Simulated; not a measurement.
# C2H3ClSn at 11 levels of theory: results, times and hardware

C2H3ClSn (SMILES Cl[C]1=[CH][SnH2]1) has 7 atoms, and is taken here as neutral and with spin multiplicity 1. A run at the CCSD(T)/def2-TZVPP level (196 basis functions) needed 30 s, on 2 threads of an Intel Xeon 6975P-C (Granite Rapids). Every run below took under a minute.

Neighbour distances include: Sn–C 2.09 to 2.11 Å, C–Cl 1.71 Å, C–C 1.32 Å, Sn–H 1.70 Å. Single points, run with an electronic-structure code. Settings: core potential. Each run used 2 threads of an Intel Xeon 6975P-C (Granite Rapids).

| Method | Basis | Energy (hartree) | Correlation energy (hartree) | HOMO–LUMO gap (eV) | Dipole (D) | Wall time | Notes |
| --- | --- | --- | --- | --- | --- | --- | --- |
| BLYP-D4 | def2-TZVPP (196 functions) | −752.37248 | – | 3.98 | – | 1.4 s |  |
| revPBE-D4 | def2-TZVPP (196 functions) | −752.41135 | – | 4.05 | – | 1.4 s |  |
| B97M-V | def2-TZVPP (196 functions) | −752.33741 | – | 4.35 | – | 4.9 s |  |
| r²SCAN-D4 | def2-TZVPP (196 functions) | −752.45310 | – | 4.43 | 1.95 | 3.0 s | also forces |
| HSE06-D4 | def2-TZVPP (196 functions) | −752.19778 | – | 5.05 | – | 2.2 s |  |
| LC-ωPBE | def2-TZVPP (196 functions) | −752.29277 | – | 10.20 | – | 1.9 s |  |
| PBE0-D4 | def2-TZVPP (196 functions) | −752.21176 | – | 5.80 | – | 2.0 s |  |
| PBE-QIDH | def2-TZVPP (196 functions) | −751.91097 | – | – | – | 4.0 s | 11 frozen orbitals |
| MP2 | def2-QZVPP (356 functions) | −751.35411 | −1.08649 | – | – | 12 s | 11 frozen orbitals |
| RPA@PBE | def2-TZVPP (196 functions) | −751.48528 | −1.29081 | – | – | 3.8 s | 11 frozen orbitals |
| CCSD(T) | def2-TZVPP (196 functions) | −751.14588 | −0.89606 | – | – | 30 s | 11 frozen orbitals |

At the same numerical settings on the same kind of machine, PBE-QIDH/def2-TZVPP took about 2.7 times as long as BLYP-D4/def2-TZVPP, RPA@PBE/def2-TZVPP about 2.6 times and CCSD(T)/def2-TZVPP about 20 times. No ratio to BLYP-D4/def2-TZVPP is drawn for r²SCAN-D4/def2-TZVPP or MP2/def2-QZVPP, since the runs differ in settings.

The CCSD(T)/def2-TZVPP run was launched with `dft run in.yaml --threads 2 --pin off --events-out ev --progress --plain --max-ram 4352MiB`.

Each time is the wall time of a single run on a host shared with other jobs, which makes it rough. The times of the program are those of a development build of December 2026. Unless noted, its times include a search for a lower state from other starts. The results hold for the settings shown, and need not be converged.
